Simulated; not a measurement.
# What BLYP and CCSD(T) cost for CH5Cl2InO

CH5Cl2InO (SMILES [CH3][In-]([OH2+])([Cl])[Cl]) has 10 atoms, and is taken here as neutral and with spin multiplicity 1. A run at the CCSD(T)/def2-TZVPP level (266 basis functions) finished in 8.4 min, on 4 threads of an Intel Xeon at 2.5 GHz. Every run below took under ten minutes.

Neighbour distances include: In–Cl 2.36 Å, In–O 2.34 Å, In–C 2.13 Å, O–H 0.97 Å. Single points, computed with an electronic-structure code. Settings: core potential. Each run used 4 threads of an Intel Xeon at 2.5 GHz.

| Method | Basis | Energy (hartree) | Correlation energy (hartree) | HOMO–LUMO gap (eV) | Dipole (D) | Wall time | Notes |
| --- | --- | --- | --- | --- | --- | --- | --- |
| BLYP-D4 | def2-TZVPP (266 functions) | −1227.01165 | – | 4.93 | – | 14 s |  |
| revPBE-D4 | def2-TZVPP (266 functions) | −1226.94876 | – | 5.12 | – | 12 s |  |
| B97M-V | def2-TZVPP (266 functions) | −1226.83357 | – | 5.62 | – | 26 s |  |
| r²SCAN-D4 | def2-TZVPP (266 functions) | −1227.04335 | – | 5.66 | 3.24 | 27 s | also forces |
| HSE06-D4 | def2-TZVPP (266 functions) | −1226.64072 | – | 6.47 | – | 18 s |  |
| PBE0-D4 | def2-TZVPP (266 functions) | −1226.66393 | – | 7.24 | – | 15 s |  |
| ωB97X-V | def2-TZVPP (266 functions) | −1226.89739 | – | 11.57 | – | 31 s |  |
| PBE-QIDH | def2-TZVPP (266 functions) | −1226.27672 | – | – | – | 23 s | 16 frozen orbitals |
| MP2 | def2-QZVPP (486 functions) | −1225.46634 | −1.36397 | – | – | 85 s | 16 frozen orbitals |
| RPA@PBE | def2-TZVPP (266 functions) | −1225.72271 | −1.72050 | – | – | 21 s | 16 frozen orbitals |
| CCSD(T) | def2-TZVPP (266 functions) | −1225.25501 | −1.18507 | – | – | 8.4 min | 16 frozen orbitals |

With matching settings and hardware, PBE-QIDH/def2-TZVPP took about 0.88 times as long as B97M-V/def2-TZVPP, RPA@PBE/def2-TZVPP about 0.82 times and CCSD(T)/def2-TZVPP about 20 times. A ratio under one can come from fewer iterations or a quieter host. No ratio to B97M-V/def2-TZVPP is drawn for HSE06-D4/def2-TZVPP or MP2/def2-QZVPP, because of different settings or possibly different loads on the hosts.

The CCSD(T)/def2-TZVPP run was launched with `dft run in.yaml --threads 4 --pin off --events-out ev --progress --plain --max-ram 10444MiB`.

Times are wall-clock times, each measured once on a host shared with other jobs, which makes it rough. The times of the program are those of a development build of December 2026. Unless noted, its times include a search for a lower state from other starts. The results hold for the settings shown, and need not be converged.
